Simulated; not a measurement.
# CAlFSi: results and run times by method

CAlFSi has 4 atoms, and is taken here with a charge of +1 and with spin multiplicity 2. A run at the r²SCAN-D4/def2-SVP level (64 basis functions) needed 6.0 s, on 1 thread of an Intel Xeon at 2.5 GHz (Skylake/Cascade Lake).

Neighbour distances: Al–F 1.81 Å, Si–C 1.79 Å, Al–C 1.96 Å, C–F 1.56 Å. Single points, computed with an electronic-structure code. Settings: unrestricted. Hardware for each run: 1 thread of an Intel Xeon at 2.5 GHz (Skylake/Cascade Lake).
- r²SCAN-D4 (def2-SVP, 64 functions; no search from other starts): 6.0 s; energy −669.04218 hartree
- HF (STO-3G, 28 functions): 3.3 s; energy −659.77662 hartree

No ratio is drawn from the two times, since the runs differ in settings. ⟨S²⟩ of the unrestricted determinant reaches 1.47, against 0.75 for a pure spin state.

The r²SCAN-D4/def2-SVP run was launched with `dft run input.yaml --threads 1 --pin off --max-ram 2610MiB --events-out events.jsonl --progress --plain --runs-dir runs`.

Each time is the wall time of a single run on a shared host, where other jobs can slow it. The program was a development build of December 2026, and later builds may differ in speed. Unless noted, its times include a search for a lower state from other starts. The results hold for the settings shown, and need not be converged.
